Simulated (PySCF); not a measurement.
The cost of calculations on C5H10F2O

C5H10F2O (SMILES CC(C)(CF)OCF) has 18 atoms, and is taken here as neutral and with spin multiplicity 1. A TDDFT calculation at the PBE0/def2-SVPD level (249 basis functions) took 60 s in PySCF, on 1 thread of an Arm Neoverse V1.

Neighbour distances: C–F 1.37 to 1.39 Å, C–O 1.36 to 1.44 Å, C–C 1.53 to 1.54 Å, C–H 1.09 to 1.10 Å. TDDFT calculations with polarisability, computed with PySCF 2.14.0 (with in-house routines). Settings: density fitting. Each one ran with 1 thread of an Arm Neoverse V1.

Method   Basis                         Lowest singlet excitation (eV)  HOMO–LUMO gap (eV)  Wall time  Notes
HCTH407  ANO-RCC-VDZP (162 functions)  6.69                            6.68                72 s       3 singlets and 2 triplets; Tamm–Dancoff
PBE0     def2-SVPD (249 functions)     8.07                            9.18                60 s       6 singlets and 2 triplets; also fields on a grid

No cost ratio is given, since the runs differ in settings.

Each time is the wall time of a single run on a shared host, where other jobs can slow it. Results belong to these settings; their convergence is not shown here.
